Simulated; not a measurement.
# C2H4NSi at 10 levels of theory: results, times and hardware

C2H4NSi (SMILES [C]#C[SiH2]N) has 8 atoms, and is taken here as neutral and with spin multiplicity 2. A run at the CCSD(T)/def2-QZVPP level (361 basis functions) took 41 s, on one NVIDIA H100 GPU and 2 threads of an AMD EPYC 7R13 (Zen 3).

Neighbour distances include: Si–N 1.71 Å, Si–C 1.84 Å, C–C 1.21 Å, Si–H 1.48 Å. Single points, computed with an electronic-structure code. Settings: unrestricted.

| Method | Basis | Energy (hartree) | Correlation energy (hartree) | Dipole (D) | Wall time | Hardware | Notes |
| --- | --- | --- | --- | --- | --- | --- | --- |
| BLYP-D4 | def2-TZVPP (191 functions) | −422.74499 | – | – | 6.5 s | 2 threads, AMD EPYC 7R13 (Zen 3) |  |
| revPBE-D4 | def2-TZVPP (191 functions) | −422.69637 | – | – | 6.0 s | 2 threads, AMD EPYC 7R13 (Zen 3) |  |
| B97M-V | def2-TZVPP (191 functions) | −422.69515 | – | – | 19 s | 2 threads, AMD EPYC 7R13 (Zen 3) |  |
| r²SCAN-D4 | def2-TZVPP (191 functions) | −422.67607 | – | 1.86 | 12 s | 2 threads, AMD EPYC 7R13 (Zen 3) | also forces |
| HSE06-D4 | def2-TZVPP (191 functions) | −422.47973 | – | – | 7.5 s | 2 threads, AMD EPYC 7R13 (Zen 3) |  |
| PBE0-D4 | def2-TZVPP (191 functions) | −422.49392 | – | – | 7.0 s | 2 threads, AMD EPYC 7R13 (Zen 3) |  |
| r²SCAN0-D4 | def2-TZVPP (191 functions) | −422.65432 | – | – | 11 s | 2 threads, AMD EPYC 7R13 (Zen 3) |  |
| PBE-QIDH | def2-TZVPP (191 functions) | −422.38152 | – | – | 8.0 s | 2 threads, AMD EPYC 7R13 (Zen 3) | 8 frozen orbitals |
| RPA@PBE | def2-TZVPP (191 functions) | −422.35831 | −1.03025 | – | 16 s | 2 threads, AMD EPYC 7R13 (Zen 3) | 8 frozen orbitals |
| CCSD(T) | def2-TZVPP (191 functions) | −422.05532 | −0.65192 | – | 5.5 s | 1 × NVIDIA H100 + 2 threads, AMD EPYC 7R13 (Zen 3) | 8 frozen orbitals |
| CCSD(T) | def2-QZVPP (361 functions) | −422.10781 | −0.68941 | – | 41 s | 1 × NVIDIA H100 + 2 threads, AMD EPYC 7R13 (Zen 3) | 8 frozen orbitals |

No ratio to BLYP-D4/def2-TZVPP is drawn for the higher levels, because of different hardware or settings or searches for a lower state. ⟨S²⟩ of the unrestricted determinant reaches 1.16, against 0.75 for a pure spin state. The T1 diagnostic reaches 0.046, so coupled cluster is less dependable here than usual.

The CCSD(T)/def2-QZVPP run was launched with `dft run in.yaml --threads 2 --pin off --events-out ev --progress --plain --max-ram 22528MiB --backend cuda --devices 0, --max-vram 18GiB`.

Each time is the wall time of a single run on a host shared with other jobs, which makes it rough. Other jobs may have used the GPU too. The times of the program are those of a development build of December 2026. Unless noted, its times include a search for a lower state from other starts. The results hold for the settings shown, and need not be converged.
